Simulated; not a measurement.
# The cost of calculations on C3H5F3Si

C3H5F3Si (SMILES FC(F)(F)C=C[SiH3]) has 12 atoms, and is taken here as neutral and with spin multiplicity 3, which need not be its ground state. A run at the PBE0/def2-SVPD level (193 basis functions) finished in 24 s, on 2 threads of an AMD EPYC (Zen 3). Every run below took under a minute.

Neighbour distances include: Si–C 1.88 Å, C–F 1.34 to 1.35 Å, C–C 1.34 to 1.50 Å, Si–H 1.49 Å. Single point, computed with an electronic-structure code. Settings: def2-SVPD (193 functions); unrestricted. PBE0 took 24 s on 2 threads of an AMD EPYC (Zen 3). Result: energy −705.25832 hartree.

Another geometry was used too. Neighbour distances include: Si–C 1.89 Å, C–F 1.34 to 1.35 Å, C–C 1.32 to 1.50 Å, Si–H 1.46 Å. Single point, computed with an electronic-structure code. Settings: def2-SVP (127 functions); unrestricted; no search from other starts. r²SCAN-D4 took 11 s on 2 threads of an AMD EPYC (Zen 3). Result: energy −705.55011 hartree.

The PBE0/def2-SVPD run was launched with `dft run input.yaml --threads 2 --pin off --max-ram 5220MiB --events-out events.jsonl --progress --plain --runs-dir runs`.

Each time is the wall time of a single run on a host shared with other jobs, which makes it rough. The program was a development build of December 2026, and later builds may differ in speed. Unless noted, its times include a search for a lower state from other starts. Results belong to these settings; their convergence is not shown here.
